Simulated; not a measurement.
The cost of calculations on InSiNH6O

InSiNH6O has 10 atoms, and is taken here as neutral and with spin multiplicity 1. A run at the CCSD(T)/def2-TZVPP level (238 basis functions) needed 2.7 min, on 4 threads of an Arm Neoverse V2.

Neighbour distances include: In–Si 3.00 Å, In–O 2.51 Å, In–N 2.10 Å, Si–O 1.70 Å. Single points, run with an electronic-structure code. Settings: core potential. Hardware for each run: 4 threads of an Arm Neoverse V2.

Method     Basis                       Energy (hartree)  Correlation energy (hartree)  HOMO–LUMO gap (eV)  Dipole (D)  Wall time  Notes
LDA        def2-TZVPP (238 functions)  −610.84085        –                             3.88                –           1.2 s
BLYP-D4    def2-TZVPP (238 functions)  −613.27126        –                             3.93                –           2.5 s
B97M-V     def2-TZVPP (238 functions)  −613.24474        –                             4.44                –           9.0 s
r²SCAN-D4  def2-TZVPP (238 functions)  −613.32267        –                             4.63                0.93        4.9 s      also forces
HSE06-D4   def2-TZVPP (238 functions)  −613.06222        –                             5.28                –           3.4 s
LC-ωPBE    def2-TZVPP (238 functions)  −613.21031        –                             10.59               –           2.7 s
PBE0-D4    def2-TZVPP (238 functions)  −613.07738        –                             6.03                –           3.1 s
PBE-QIDH   def2-TZVPP (238 functions)  −612.76990        –                             –                   –           6.0 s      11 frozen orbitals
MP2        def2-QZVPP (446 functions)  −612.21401        −1.11024                      –                   –           19 s       11 frozen orbitals
RPA@PBE    def2-TZVPP (238 functions)  −612.40182        −1.38152                      –                   –           6.5 s      11 frozen orbitals
CCSD(T)    def2-TZVPP (238 functions)  −612.01816        −0.93206                      –                   –           2.7 min    11 frozen orbitals

At the same numerical settings on the same kind of machine, PBE-QIDH/def2-TZVPP took about 4.8 times as long as LDA/def2-TZVPP, RPA@PBE/def2-TZVPP about 5.2 times and CCSD(T)/def2-TZVPP about 130 times. No ratio to LDA/def2-TZVPP is drawn for r²SCAN-D4/def2-TZVPP or MP2/def2-QZVPP, since the runs differ in settings.

The CCSD(T)/def2-TZVPP run was launched with:
    dft run in.yaml --threads 4 --pin off --events-out ev --progress --plain --max-ram 10444MiB

Each time is the wall time of a single run on a host shared with other jobs, which makes it rough. The program was a development build of December 2026, and later builds may differ in speed. Unless noted, its times include a search for a lower state from other starts. Results belong to these settings; their convergence is not shown here.
